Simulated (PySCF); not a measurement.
# What CAM-B3LYP and PBE0 cost for C2H7F3OSi2

C2H7F3OSi2 (SMILES FC(F)(F)OC([SiH3])[SiH3]) has 15 atoms, and is taken here as neutral and with spin multiplicity 1. An NMR calculation at the PBE0/pcSseg-1 level (185 basis functions) finished in 62 s in PySCF, on 1 thread of an Arm Neoverse N1. Every run below took under five minutes.

Neighbour distances include: Si–C 1.90 Å, C–F 1.32 to 1.34 Å, C–O 1.34 to 1.45 Å, Si–H 1.49 Å. NMR calculations, computed with PySCF 2.14.0 (with in-house routines). Settings: pcSseg-1 (185 functions); density fitting. Hardware for each run: 1 thread of an Arm Neoverse N1.

| Method | Mean C shielding (ppm) | Mean H shielding (ppm) | HOMO–LUMO gap (eV) | Wall time | Notes |
| --- | --- | --- | --- | --- | --- |
| CAM-B3LYP | 90.4 | 27.32 | 10.90 | 54 s |  |
| PBE0 | 94.1 | 27.17 | 8.50 | 62 s | also field gradients and fields on a grid |

No ratio is drawn from the two times, since the runs differ in settings.

Each time is the wall time of a single run on a shared host, where other jobs can slow it. The results hold for the settings shown, and need not be converged.
